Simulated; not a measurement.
# The cost of calculations on C2H7AlF

C2H7AlF has 11 atoms, and is taken here as neutral and with spin multiplicity 2. A geometry optimisation at the B3LYP/6-31G* level (78 basis functions) took 1.8 min, on 2 threads of an Arm Neoverse V1. Every run below took under five minutes.

Neighbour distances at the start: Al–C 1.98 Å, F–H 0.94 Å, C–H 1.10 Å. No bond of normal length joins C2H6Al and HF, which come within 2.76 Å. Geometry optimisation, computed with an electronic-structure code. Settings: 6-31G* (78 functions); unrestricted. B3LYP took 1.8 min on 2 threads of an Arm Neoverse V1. Result: energy −422.66210 hartree, dipole 1.48 D.

Neighbour distances at the start: Al–C 1.98 Å, F–H 0.93 Å, C–H 1.10 to 1.11 Å. No bond of normal length joins C2H6Al and HF, which come within 2.75 Å. Geometry optimisation, computed with an electronic-structure code. Settings: cc-pVDZ (95 functions); unrestricted. r²SCAN-D4 took 74 s on 4 threads of an Intel Xeon Platinum 8223CL (Skylake/Cascade Lake). Result: energy −422.54813 hartree, dipole 1.57 D.

The B3LYP/6-31G* run was launched with `dft run input.yaml --threads 2 --pin off --max-ram 3072MiB --backend cpu --events-out ev --progress --plain --runs-dir out`.

Each time is the wall time of a single run on a host shared with other jobs, which makes it rough. The times of the program are those of a development build of December 2026. Unless noted, its times include a search for a lower state from other starts. Results belong to these settings; their convergence is not shown here.
